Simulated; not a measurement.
# How long does HSE06 take for InAlAs2?

The system is a crystal of composition InAlAs2. A run at the HSE06 level (8 atoms, 4×4×2 k mesh) finished in 53 s, on one NVIDIA H100 GPU and 2 threads of an AMD EPYC 7R13 (Zen 3). Every run below took under five minutes.

Cell: 8 atoms, space group Cm, edges of 7.201, 7.201 and 7.213 Å, angles of 99.5°, 99.5° and 33.6°, 25.47 Å³ per atom. Single points with forces, stress and bands on a path, run with an electronic-structure code. Settings: no spin polarisation.

| Method | Basis | k mesh | Gap (eV) | Pressure (GPa) | Largest force (eV/Å) | Wall time | Hardware | Notes |
| --- | --- | --- | --- | --- | --- | --- | --- | --- |
| PBE | PAW, 420 eV | 6×6×4 | 0.68 | 1.9 | 0.051 | 34 s | 2 threads, AMD EPYC 7R13 (Zen 3) |  |
| r²SCAN | PAW, 500 eV | 6×6×4 | 1.19 | 0.0 | 0.004 | 54 s | 2 threads, AMD EPYC 7R13 (Zen 3) | also fields on a grid |
| HSE06 | PAW, 420 eV | 4×4×2 | 1.48 | 0.0 | 0.037 | 53 s | 1 × NVIDIA H100 + 2 threads, AMD EPYC 7R13 (Zen 3) |  |
| PBE0 | PAW, 420 eV | 4×4×2 | 2.10 | −0.1 | 0.046 | 59 s | 1 × NVIDIA H100 + 2 threads, AMD EPYC 7R13 (Zen 3) |  |

No ratio to PBE is drawn for r²SCAN, HSE06 or PBE0, since the runs differ in hardware or settings.

Starting cell: 8 atoms, space group Cm, edges of 7.275, 7.275 and 7.287 Å, angles of 99.5°, 99.5° and 33.6°, 26.27 Å³ per atom. Relaxation of cell and atoms, run with an electronic-structure code. Settings: plane waves to 500 eV with PAW; a 6×6×4 k mesh; no spin polarisation. r²SCAN took 2.4 min on 2 threads of an AMD EPYC 7R13 (Zen 3). Result: relaxed volume 25.47 Å³/atom, gap 1.19 eV.

The r²SCAN (relaxation) run was launched with `dft run input.yaml --threads 2 --pin off --max-ram 20275MiB --backend cpu --events-out ev --progress --plain --runs-dir out`.

Each time is the wall time of a single run on a host shared with other jobs, which makes it rough. Other jobs may have used the GPU too. The program was a development build of December 2026, and later builds may differ in speed. Gaps are read on the k mesh, which can miss the band edges. The results hold for the settings shown, and need not be converged.
